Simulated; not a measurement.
# How long does PBE0 take for TaH3O2F4?

TaH3O2F4 has 10 atoms, and is taken here as neutral and with spin multiplicity 1. A geometry optimisation at the PBE0-D4/def2-SVP level (131 basis functions) took 29 s, on 4 threads of an Arm Neoverse V2.

Neighbour distances at the start: Ta–F 1.86 to 1.90 Å, Ta–O 1.87 to 1.98 Å, F–H 0.93 Å, O–H 0.96 to 0.97 Å. No bond of normal length joins TaH2O2F3 and HF, which come within 2.20 Å. Geometry optimisation, computed with an electronic-structure code. Settings: def2-SVP (131 functions); core potential. PBE0-D4 took 29 s on 4 threads of an Arm Neoverse V2. Result: energy −607.99527 hartree, dipole 3.55 D.

Neighbour distances at the start: Ta–F 1.86 to 1.87 Å, Ta–O 1.87 to 1.98 Å, F–H 0.91 Å, O–H 0.94 Å. No bond of normal length joins TaH2O2F3 and HF, which come within 2.21 Å. Geometry optimisation, run with an electronic-structure code. Settings: def2-SVP (131 functions); core potential. HF took 65 s on 2 threads of an Arm Neoverse V2. Result: energy −605.48019 hartree, dipole 3.59 D.

The PBE0-D4 run was launched with `dft run input.yaml --threads 4 --pin off --max-ram 5120MiB --backend cpu --events-out ev --progress --plain --runs-dir out`.

Each time is the wall time of a single run on a host shared with other jobs, which makes it rough. The times of the program are those of a development build of December 2026. Unless noted, its times include a search for a lower state from other starts. Results belong to these settings; their convergence is not shown here.
